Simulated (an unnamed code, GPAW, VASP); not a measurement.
# What PBE and G₀W₀@HSE06 cost for CoO

The system is a periodic cell of composition CoO. A run at the G₀W₀@HSE06 level (2 atoms, 3×3×3 k mesh) needed 4.0 min in VASP, with 4 MPI ranks on an Intel Xeon 6975P-C (Granite Rapids).

Starting cell: 2 atoms, edges of 2.998 Å, angles of 119.6°, 119.6° and 90.7°, 9.58 Å³ per atom. Relaxations of cell and atoms, run with the unnamed code.

| Method | Basis | k mesh | Relaxed volume (Å³/atom) | Gap (eV) | Net moment (μB) | Hardware | Notes |
| --- | --- | --- | --- | --- | --- | --- | --- |
| BLYP | PAW, 420 eV | 12×12×12 | 10.12 | none | 2.88 | 2 threads, Intel Xeon at 2.5 GHz (Skylake/Cascade Lake) | spin-polarised; also fields on a grid |
| PBE | PAW, 420 eV | 12×12×12 | 9.58 | none | 2.92 | 2 threads, Intel Xeon at 2.5 GHz (Skylake/Cascade Lake) | spin-polarised; also fields on a grid |
| r²SCAN | PAW, 500 eV | 16×16×16 | 8.38 | none | – | 1 thread, AMD EPYC 9R45 (Zen 5) | no spin polarisation; also fields on a grid |
| PBEsol0 | PAW, 420 eV | 6×6×6 | 9.04 | none | 3.00 | 1 × NVIDIA H100 + 2 threads, AMD EPYC 7R13 (Zen 3) | spin-polarised |

No ratio to PBE is drawn for r²SCAN or PBEsol0, since the runs differ in hardware and settings.

The cell is the same as at the start above. Single points with populations, run with VASP 6.6.1. Settings: spin-polarised.

| Method | Basis | k mesh | Gap (eV) | Pressure (GPa) | Net moment (μB) | Wall time | Hardware | Notes |
| --- | --- | --- | --- | --- | --- | --- | --- | --- |
| PBE | PAW (Co, O), 520 eV | 4×4×4 | none | −5.4 | 2.39 | 11 s | 1 MPI rank, AMD EPYC 9R45 (Zen 5) | also forces, stress and fields on a grid |
| r²SCAN | PAW (Co, O), 660 eV | 8×8×8 | none | −5.2 | 3.00 | 5.2 min | 1 MPI rank, Intel Xeon Platinum 8375C (Ice Lake) | also forces and stress |
| PBE0 | PAW (Co, O), 520 eV | 6×6×6 | none | −5.8 | 3.00 | 26 min | 4 MPI ranks, Intel Xeon Platinum 8559C (Emerald Rapids) | also forces and stress |
| G₀W₀@HSE06 | PAW (Co_GW, O_GW), 500 eV | 3×3×3 | 3.46 | – | – | 4.0 min | 4 MPI ranks, Intel Xeon 6975P-C (Granite Rapids) | 56 bands; screening to 130 eV; PRECFOCK = Fast |

No ratio to PBE is drawn for r²SCAN, PBE0 or G₀W₀@HSE06, since the runs differ in hardware and settings. The 3.46 eV of G₀W₀@HSE06 is a quasiparticle gap; its starting point has 2.77 eV. The times of r²SCAN and PBE0 include a first step with PBE, which took 1.8 min and 9.1 s. Of the 4.0 min for G₀W₀@HSE06, the GW step itself took 7.3 s. A busy host probably lengthened the run of PBE0.

Another cell: 2 atoms, space group Fm-3m, edges of 3.014 Å, angles of 60°, 9.68 Å³ per atom. Single points, run with GPAW 26.7.0. Settings: spin-polarised.

| Method | Basis | k mesh | Gap (eV) | Net moment (μB) | Hardware | Notes |
| --- | --- | --- | --- | --- | --- | --- |
| PBE | PAW, 650 eV | 9×9×9 | none | 2.92 | 1 thread, AMD EPYC 7R43 (Zen 3) | also stress |
| r²SCAN | PAW, 650 eV | 9×9×9 | none | 3.00 | 1 thread, Intel Xeon 6975P-C (Granite Rapids) | also stress |
| HSE06 | PAW, 600 eV | 4×4×4 | none | 3.00 | 4 MPI ranks, Arm Neoverse V1 |  |

No ratio to PBE is drawn for r²SCAN or HSE06, since the runs differ in hardware or settings.

Each step of the G₀W₀@HSE06 run was launched with `mpirun -np 4 vasp_std > vasp.out`.

Times are wall-clock times, each measured once on a host shared with other jobs, which makes it rough. The unnamed code was a development build of December 2026. Gaps are read on the k mesh, which can miss the band edges. The 3×3×3, 4×4×4 and 6×6×6 meshes are coarse, and a denser one would cost more. Some runs may not have reached the lowest state. Results belong to these settings; their convergence is not shown here.
